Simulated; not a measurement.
What HF and r²SCAN cost for BSi2HCl

BSi2HCl (SMILES [Si]=[SiH][B]Cl) has 5 atoms, and is taken here as neutral and with spin multiplicity 2. A run at the r²SCAN-D4/def2-SVP level (73 basis functions) needed 6.0 s, on 1 thread of an Intel Xeon Platinum 8259CL (Cascade Lake).

Neighbour distances: Si–Si 2.20 Å, B–Cl 1.69 Å, B–Si 1.85 Å, Si–H 1.49 Å. Single points, computed with an electronic-structure code. Settings: unrestricted. Each run used 1 thread of an Intel Xeon Platinum 8259CL (Cascade Lake).

Method     Basis                    Energy (hartree)  Wall time  Notes
r²SCAN-D4  def2-SVP (73 functions)  −1064.08077       6.0 s      no search from other starts
HF         STO-3G (33 functions)    −1050.58216       3.6 s

No cost ratio is given, since the runs differ in settings. ⟨S²⟩ of the unrestricted determinant reaches 1.54, against 0.75 for a pure spin state.

The r²SCAN-D4/def2-SVP run was launched with:
    dft run input.yaml --threads 1 --pin off --max-ram 2610MiB --events-out events.jsonl --progress --plain --runs-dir runs

Times are wall-clock times, each measured once on a shared host, where other jobs can slow it. The program was a development build of December 2026, and later builds may differ in speed. Unless noted, its times include a search for a lower state from other starts. Results belong to these settings; their convergence is not shown here.
